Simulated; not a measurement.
# What HF and r²SCAN cost for CH4B2Br

CH4B2Br (SMILES BC(=[BH2-])Br) has 8 atoms, and is taken here with a charge of −1 and with spin multiplicity 1. A run at the r²SCAN-D4/def2-SVPD level (133 basis functions) took 5.7 s, on 2 threads of an AMD EPYC (Zen 3). Every run below took under ten seconds.

Neighbour distances: C–Br 2.04 Å, B–C 1.47 Å, B–H 1.19 Å. Single points, run with an electronic-structure code. Each run used 2 threads of an AMD EPYC (Zen 3).
- r²SCAN-D4 (def2-SVPD, 133 functions; no search from other starts): 5.7 s; energy −2663.95107 hartree
- HF (STO-3G, 37 functions): 1.0 s; energy −2633.02976 hartree

No cost ratio is given, since the runs differ in settings.

The r²SCAN-D4/def2-SVPD run was launched with `dft run input.yaml --threads 2 --pin off --max-ram 4350MiB --events-out events.jsonl --progress --plain --runs-dir runs`.

Each time is the wall time of a single run on a host shared with other jobs, which makes it rough. The program was a development build of December 2026, and later builds may differ in speed. Unless noted, its times include a search for a lower state from other starts. The results hold for the settings shown, and need not be converged.
